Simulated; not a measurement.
# Zn16AlO16: results and run times by method

The system is a supercell of composition Zn16AlO16 with a charge of +3 per cell. A run at the HSE06 level (33 atoms, 1×1×1 shifted k mesh) needed 20 s, on 8 threads of an Intel Xeon 6975P-C (Granite Rapids), building on an earlier run. Every run below took under a minute.

Cell: 33 atoms, edges of 6.560, 6.560 and 10.588 Å, angles of 90°, 90° and 120°, 11.96 Å³ per atom. Single points with forces, run with an electronic-structure code. Settings: a 1×1×1 shifted k mesh; no spin polarisation. Each one ran with 8 threads of an Intel Xeon 6975P-C (Granite Rapids).
- LDA (plane waves to 420 eV with PAW (an earlier set)): 2.9 s; gap 3.00 eV, largest force 0.330 eV/Å
- PBE (plane waves to 550 eV with PAW (an earlier set)): 3.0 s; gap 3.07 eV, largest force 0.031 eV/Å
- r²SCAN (plane waves to 500 eV with PAW (an earlier set)): 3.3 s; gap 3.48 eV, largest force 0.281 eV/Å
- HSE06 (plane waves to 420 eV with PAW (an earlier set); started from an earlier run; also populations and analysis of states): 20 s; gap 4.83 eV, largest force 0.409 eV/Å

No ratio to PBE is drawn for r²SCAN or HSE06, since the runs differ in settings. The gap is 1.83 eV wider with HSE06 than with LDA. At one k point in this cell, the results of HSE06 may be off.

The HSE06 run was launched with `dft run input.yaml --threads 8 --pin off --max-ram 18841MiB --backend cpu --events-out ev --progress --plain --runs-dir out`.

Times are wall-clock times, each measured once on a shared host, where other jobs can slow it. The times of the program are those of a development build of December 2026. Gaps lie between the cell's highest filled and lowest empty level on the k mesh. The 1×1×1 mesh is coarse, and a denser one would cost more. The results hold for the settings shown, and need not be converged.
